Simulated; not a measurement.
# Mg32O33 at 2 levels of theory: results, times and hardware

The system is a supercell of composition Mg32O33 with a charge of +1 per cell. A run at the HSE06 level (65 atoms, 1×1×1 shifted k mesh) finished in 47 s, on one NVIDIA H100 GPU and 4 threads of an AMD EPYC 7R13 (Zen 3). Every run below took under a minute.

Cell: 65 atoms, edges of 8.429 Å, angles of 90°, 9.21 Å³ per atom. Single points with forces, populations and analysis of states, computed with an electronic-structure code. Settings: a 1×1×1 shifted k mesh; spin-polarised; symmetry off. Each run used one NVIDIA H100 GPU and 4 threads of an AMD EPYC 7R13 (Zen 3).
- r²SCAN (plane waves to 500 eV with PAW): 11 s; gap 0.29 eV, largest force 0.206 eV/Å, net moment 1.00 μB
- HSE06 (plane waves to 420 eV with PAW): 47 s; gap 0.99 eV, largest force 1.736 eV/Å, net moment 1.00 μB

No ratio is drawn from the two times, since the runs differ in settings.

The HSE06 run was launched with `dft run in.yaml --threads 4 --pin off --max-ram 61750MiB --runs-dir r --events-out ev --progress --plain --backend cuda --devices 0, --max-vram 37GiB`.

Each time is the wall time of a single run on a shared host, where other jobs can slow it. Other jobs may have used the GPU too. The times of the program are those of a development build of December 2026. With spin, its times can include a search for a lower state. Gaps lie between the cell's highest filled and lowest empty level on the k mesh. The 1×1×1 mesh is coarse, and a denser one would cost more. The results hold for the settings shown, and need not be converged.
